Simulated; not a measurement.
The cost of calculations on C2H8AlNS

C2H8AlNS (SMILES [CH3][Al]([NH2])[CH2]S) has 13 atoms, and is taken here as neutral and with spin multiplicity 1. A run at the CCSD(T)/def2-SVP level (118 basis functions) finished in 5.4 s, on 2 threads of an Intel Xeon 6975P-C (Granite Rapids).

Neighbour distances include: C–S 1.81 Å, Al–N 1.77 Å, Al–C 1.95 to 1.98 Å, S–H 1.35 Å. Single points, computed with an electronic-structure code. Each one ran with 2 threads of an Intel Xeon 6975P-C (Granite Rapids).

Method   Basis                       Energy (hartree)  Correlation energy (hartree)  Wall time  Notes
MP2      def2-TZVPP (289 functions)  −775.24523        −0.82809                      6.0 s      13 frozen orbitals
CCSD(T)  def2-SVP (118 functions)    −774.77429        −0.73842                      5.4 s      13 frozen orbitals

No cost ratio is given, since the runs differ in settings.

The CCSD(T)/def2-SVP run was launched with:
    dft run input.yaml --threads 2 --pin off --max-ram 5220MiB --events-out events.jsonl --progress --plain --runs-dir runs

Each time is the wall time of a single run on a host shared with other jobs, which makes it rough. The times of the program are those of a development build of December 2026. Unless noted, its times include a search for a lower state from other starts. The results hold for the settings shown, and need not be converged.
